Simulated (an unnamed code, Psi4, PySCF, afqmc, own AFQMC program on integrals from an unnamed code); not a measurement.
# Timings for C3H7: PBE, CCSD(T) and more

C3H7 has 10 atoms, and is taken here as neutral and with spin multiplicity 2. A run at the CCSD(T)/cc-pVQZ level (375 basis functions) needed 43 s in the unnamed code, on one NVIDIA H100 GPU and 2 threads of an AMD EPYC 7R13 (Zen 3).

Neighbour distances: C–C 1.49 Å, C–H 1.09 to 1.10 Å. Single points, computed with the unnamed code.

| Method | Basis | Energy (hartree) | Correlation energy (hartree) | Wall time | Hardware | Notes |
| --- | --- | --- | --- | --- | --- | --- |
| PBE | cc-pVQZ (375 functions) | −118.34935 | – | 3.5 s | 1 × NVIDIA H100 + 2 threads, AMD EPYC 7R13 (Zen 3) | unrestricted |
| r²SCAN | cc-pVQZ (375 functions) | −118.44965 | – | 4.2 s | 1 × NVIDIA H100 + 2 threads, AMD EPYC 7R13 (Zen 3) | unrestricted |
| HF | cc-pVQZ (375 functions) | −117.68707 | – | 12 s | 1 thread, AMD EPYC 7R13 (Zen 3) | unrestricted |
| B3LYP | cc-pVQZ (375 functions) | −118.53526 | – | 3.7 s | 1 × NVIDIA H100 + 2 threads, AMD EPYC 7R13 (Zen 3) | unrestricted |
| PBE0 | cc-pVQZ (375 functions) | −118.37399 | – | 4.0 s | 1 × NVIDIA H100 + 2 threads, AMD EPYC 7R13 (Zen 3) | unrestricted |
| ωB97M-V | cc-pVQZ (375 functions) | −118.44269 | – | 7.0 s | 1 × NVIDIA H100 + 2 threads, AMD EPYC 7R13 (Zen 3) | unrestricted |
| B2PLYP | cc-pVQZ (375 functions) | −118.41292 | – | 5.5 s | 1 × NVIDIA H100 + 2 threads, AMD EPYC 7R13 (Zen 3) | 3 frozen orbitals; unrestricted |
| RPA@PBE | cc-pVQZ (375 functions) | −118.60249 | −0.94622 | 4.6 s | 1 × NVIDIA H100 + 2 threads, AMD EPYC 7R13 (Zen 3) | 3 frozen orbitals; unrestricted |
| SC-NEVPT2(9,9) | 6-31G* (59 functions) | −118.00667 | – | 14 s | 1 × NVIDIA H100 + 2 threads, AMD EPYC 7R13 (Zen 3) | frozen core; restricted open-shell |
| CCSD(T) | cc-pVQZ (375 functions) | −118.28099 | −0.59392 | 43 s | 1 × NVIDIA H100 + 2 threads, AMD EPYC 7R13 (Zen 3) | 3 frozen orbitals; unrestricted |
| CCSDT(Q) | cc-pVDZ (77 functions) | −118.11959 | −0.47407 | 52 s | 1 × NVIDIA H100 + 2 threads, AMD EPYC 7R13 (Zen 3) | 3 frozen orbitals; unrestricted |
| CCSDTQ | STO-3G (22 functions) | −116.43998 | −0.19234 | 2.2 min | 1 × NVIDIA H100 + 2 threads, AMD EPYC 7R13 (Zen 3) | 3 frozen orbitals; unrestricted |

No ratio to PBE/cc-pVQZ is drawn for the higher levels, because of different settings or searches for a lower state.

Another geometry was used too. Neighbour distances: C–C 1.48 Å, C–H 1.08 to 1.10 Å. Single points, run with Psi4 1.11. Settings: 6-311+G** (108 functions); unrestricted.

| Method | Energy (hartree) | Correlation energy (hartree) | Dipole (D) | Notes |
| --- | --- | --- | --- | --- |
| PBE | −118.33031 | – | 0.27 | also forces |
| r²SCAN | −118.43029 | – | 0.24 |  |
| HF | −117.66755 | – | 0.17 | also forces |
| HSE06 | −118.36593 | – | 0.25 | also forces |
| DSD-PBEP86 | −118.23470 | – | – | 3 frozen orbitals; density fitting for correlation |
| MP2 | −118.10312 | −0.43558 | – | 3 frozen orbitals |
| MP3 | −118.14373 | −0.47618 | – | 3 frozen orbitals |
| CCSD | −118.15029 | −0.48274 | – | 3 frozen orbitals |

MP2 gives 90 % of the correlation energy of CCSD.

Another geometry was used too. Neighbour distances: C–C 1.49 Å, C–H 1.09 to 1.11 Å. Single point, run with afqmc (an in-house AFQMC program). Settings: def2-SVP (77 functions); unrestricted; 19 correlated electrons; integrals made beforehand; AFQMC/HF (phaseless, with the HF trial state; statistical error 0.78 millihartree). Result: energy −118.02818 hartree.

Neighbour distances: C–C 1.48 Å, C–H 1.08 to 1.10 Å. Single points, computed with PySCF 2.14.0. Settings: 6-311+G** (108 functions); unrestricted.

| Method | Energy (hartree) | Dipole (D) | Notes |
| --- | --- | --- | --- |
| PBE | −118.33031 | 0.27 |  |
| r²SCAN | −118.43029 | 0.24 |  |
| B3LYP | −118.51531 | 0.24 |  |
| B2PLYP | −118.36349 | – | 3 frozen orbitals |

The CCSD(T)/cc-pVQZ run was launched with `dft run in.yaml --threads 2 --pin off --events-out ev --progress --plain --max-ram 34560MiB --backend cuda --devices 0, --max-vram 37GiB`.

Times are wall-clock times, each measured once on a host shared with other jobs, which makes it rough. Other jobs may have used the GPU too. The times of the unnamed code are those of a development build of December 2026. Unless noted, its times include a search for a lower state from other starts. Results belong to these settings; their convergence is not shown here.
